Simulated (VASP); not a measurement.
# The cost of calculations on NiInSnSe

The system is a crystal of composition NiInSnSe. A run at the r²SCAN level (8 atoms, 6×6×6 k mesh) took 29 min in VASP, with 1 MPI rank on an AMD EPYC (Zen 5).

Cell: 8 atoms, space group P4/nmm, edges of 4.907, 4.907 and 7.044 Å, angles of 90°, 21.20 Å³ per atom. Single points with forces and stress, run with VASP 6.6.1. Settings: a 6×6×6 k mesh; no spin polarisation.

| Method | Basis | Gap (eV) | Pressure (GPa) | Largest force (eV/Å) | Wall time | Hardware |
| --- | --- | --- | --- | --- | --- | --- |
| PBE | PAW (In_d, Ni, Se, Sn_d), 600 eV | none | 0.0 | 0.006 | 8.0 min | 1 MPI rank, Intel Xeon |
| r²SCAN | PAW (In_d, Ni, Se, Sn_d), 660 eV | none | −1.9 | 0.343 | 29 min | 1 MPI rank, AMD EPYC (Zen 5) |

No cost ratio is given, since the runs differ in hardware and settings. The time of r²SCAN includes a first step with PBE, which took 6.9 min.

Each step of the r²SCAN run was launched with `mpirun -np 1 vasp_std > vasp.out`.

Each time is the wall time of a single run on a shared host, where other jobs can slow it. The results hold for the settings shown, and need not be converged.
